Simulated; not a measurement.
# The cost of calculations on C15H24CrN3O3

C15H24CrN3O3 has 46 atoms, and is taken here with a charge of −1 and with spin multiplicity 5, which need not be its ground state. A run at the PBE0-D4/def2-TZVP level (840 basis functions) took 17 s, on one NVIDIA H100 GPU and 4 threads of an AMD EPYC 7R13 (Zen 3). Every run below took under a minute.

Neighbour distances include: Cr–O 1.96 to 1.97 Å, Cr–N 1.99 to 2.01 Å, C–O 1.28 to 1.29 Å, C–N 1.32 Å. Single points, run with an electronic-structure code. Settings: def2-TZVP (840 functions); unrestricted; no search from other starts; density fitting. Each run used one NVIDIA H100 GPU and 4 threads of an AMD EPYC 7R13 (Zen 3).

| Method | Energy (hartree) | Wall time | Notes |
| --- | --- | --- | --- |
| PBE-D4 | −2019.65309 | 7.5 s | started from an earlier run |
| r²SCAN-D4 | −2020.48876 | 9.5 s | started from an earlier run |
| PBE0-D4 | −2019.69740 | 17 s |  |

No ratio to PBE-D4 is drawn for r²SCAN-D4 or PBE0-D4, because of different settings or a start from an earlier run. The highest filled level lies above zero in at least one run, where the extra charge is then held only by the finite basis.

The PBE0-D4 run was launched with `dft run in.yaml --threads 4 --pin off --events-out ev --progress --plain --max-ram 46080MiB --backend cuda --devices 0, --max-vram 37GiB`.

Times are wall-clock times, each measured once on a host shared with other jobs, which makes it rough. Other jobs may have used the GPU too. The times of the program are those of a development build of December 2026. The results hold for the settings shown, and need not be converged.
